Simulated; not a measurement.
# What PBE and CCSD(T) cost for CH4F2GeO

CH4F2GeO (SMILES O[C](F)(F)[GeH3]) has 9 atoms, and is taken here as neutral and with spin multiplicity 1. A run at the CCSD(T)/def2-TZVPP level (228 basis functions) finished in 3.6 min, on 4 threads of an Arm Neoverse V1. Every run below took under five minutes.

Neighbour distances include: Ge–C 2.01 Å, C–F 1.35 to 1.37 Å, C–O 1.36 Å, Ge–H 1.53 to 1.54 Å. Single points, run with an electronic-structure code. Each run used 4 threads of an Arm Neoverse V1.

| Method | Basis | Energy (hartree) | Correlation energy (hartree) | HOMO–LUMO gap (eV) | Dipole (D) | Wall time | Notes |
| --- | --- | --- | --- | --- | --- | --- | --- |
| PBE-D4 | def2-TZVPP (228 functions) | −2391.92647 | – | 6.53 | 2.40 | 2.3 s | also forces |
| r²SCAN-D4 | def2-TZVPP (228 functions) | −2392.40744 | – | 7.30 | 2.52 | 4.8 s | also forces |
| B3LYP-D4 | def2-TZVPP (228 functions) | −2392.61111 | – | 8.29 | 2.64 | 4.2 s | also forces |
| PBE0-D4 | def2-TZVPP (228 functions) | −2391.98081 | – | 8.81 | – | 2.7 s |  |
| ωB97X-V | def2-TZVPP (228 functions) | −2392.26182 | – | 13.13 | – | 7.5 s |  |
| B2PLYP | def2-TZVPP (228 functions) | −2391.99444 | – | – | – | 5.0 s | 13 frozen orbitals |
| MP2 | def2-QZVPP (437 functions) | −2390.98874 | −1.50416 | – | – | 21 s | 13 frozen orbitals |
| CCSD(T) | def2-TZVPP (228 functions) | −2390.64749 | −1.21894 | – | – | 3.6 min | 13 frozen orbitals |

With matching settings and hardware, r²SCAN-D4/def2-TZVPP took about 2.1 times as long as PBE-D4/def2-TZVPP, and B3LYP-D4/def2-TZVPP about 1.9 times. No ratio to PBE-D4/def2-TZVPP is drawn for the other higher levels, since the runs differ in settings.

The CCSD(T)/def2-TZVPP run was launched with `dft run in.yaml --threads 4 --pin off --events-out ev --progress --plain --max-ram 10444MiB`.

Times are wall-clock times, each measured once on a shared host, where other jobs can slow it. The times of the program are those of a development build of December 2026. Unless noted, its times include a search for a lower state from other starts. The results hold for the settings shown, and need not be converged.
